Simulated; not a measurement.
# How long does HSE06 take for Si52Sb2?

The system is a supercell of composition Si52Sb2 with a charge of +1 per cell. A run at the HSE06 level (54 atoms, 1×1×1 shifted k mesh) needed 1.8 min, on 8 threads of an Intel Xeon Platinum 8488C (Sapphire Rapids), building on an earlier run. Every run below took under five minutes.

Cell: 54 atoms, edges of 11.603 Å, angles of 60°, 20.46 Å³ per atom. Single points with forces, run with an electronic-structure code. Settings: spin-polarised; total moment held. Each one ran with 8 threads of an Intel Xeon Platinum 8488C (Sapphire Rapids).

| Method | Basis | k mesh | Gap (eV) | Largest force (eV/Å) | Net moment (μB) | Wall time | Notes |
| --- | --- | --- | --- | --- | --- | --- | --- |
| PBE | PAW (an earlier set), 420 eV | 2×2×2 shifted | 0.04 | 0.016 | 1.00 | 17 s | started from an earlier run; also populations, field gradients and analysis of states |
| r²SCAN | PAW (an earlier set), 500 eV | 2×2×2 shifted | 0.05 | 0.124 | 1.00 | 56 s |  |
| HSE06 | PAW (an earlier set), 420 eV | 1×1×1 shifted | – | 0.398 | – | 1.8 min | started from an earlier run; also populations, field gradients and analysis of states |

No ratio to PBE is drawn for r²SCAN or HSE06, since the runs differ in settings. At one k point in this cell, the results of HSE06 may be off.

The HSE06 run was launched with `dft run input.yaml --threads 8 --pin off --max-ram 18841MiB --backend cpu --events-out ev --progress --plain --runs-dir out`.

Each time is the wall time of a single run on a host shared with other jobs, which makes it rough. The program was a development build of December 2026, and later builds may differ in speed. With spin, its times can include a search for a lower state. Gaps lie between the cell's highest filled and lowest empty level on the k mesh. Results belong to these settings; their convergence is not shown here.
